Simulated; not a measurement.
# The cost of calculations on C5H5FS2

C5H5FS2 (SMILES Cc1sc(F)cc1S) has 13 atoms, and is taken here as neutral and with spin multiplicity 1. A run at the CCSD(T)/def2-SVP level (145 basis functions) finished in 34 s, on 4 threads of an Arm Neoverse V1. Every run below took under a minute.

Neighbour distances include: C–S 1.74 to 1.78 Å, C–F 1.33 Å, C–C 1.36 to 1.50 Å, S–H 1.35 Å. Single points, computed with an electronic-structure code. Hardware for each run: 4 threads of an Arm Neoverse V1.

| Method | Basis | Energy (hartree) | Correlation energy (hartree) | Wall time | Notes |
| --- | --- | --- | --- | --- | --- |
| MP2 | def2-TZVPP (340 functions) | −1088.25158 | −1.40131 | 13 s | 16 frozen orbitals |
| CCSD(T) | def2-SVP (145 functions) | −1087.44096 | −1.20809 | 34 s | 16 frozen orbitals |

No cost ratio is given, since the runs differ in settings.

Another geometry was used too. Neighbour distances include: C–S 1.73 to 1.76 Å, C–F 1.33 Å, C–C 1.35 to 1.49 Å, S–H 1.33 Å. Single point, computed with an electronic-structure code. Settings: def2-SVP (145 functions); no search from other starts. r²SCAN-D4 took 2.2 s on 4 threads of an Arm Neoverse V1. Result: energy −1089.07163 hartree.

The CCSD(T)/def2-SVP run was launched with `dft run input.yaml --threads 4 --pin off --max-ram 7830MiB --events-out events.jsonl --progress --plain --runs-dir runs`.

Times are wall-clock times, each measured once on a host shared with other jobs, which makes it rough. The program was a development build of December 2026, and later builds may differ in speed. Unless noted, its times include a search for a lower state from other starts. Results belong to these settings; their convergence is not shown here.
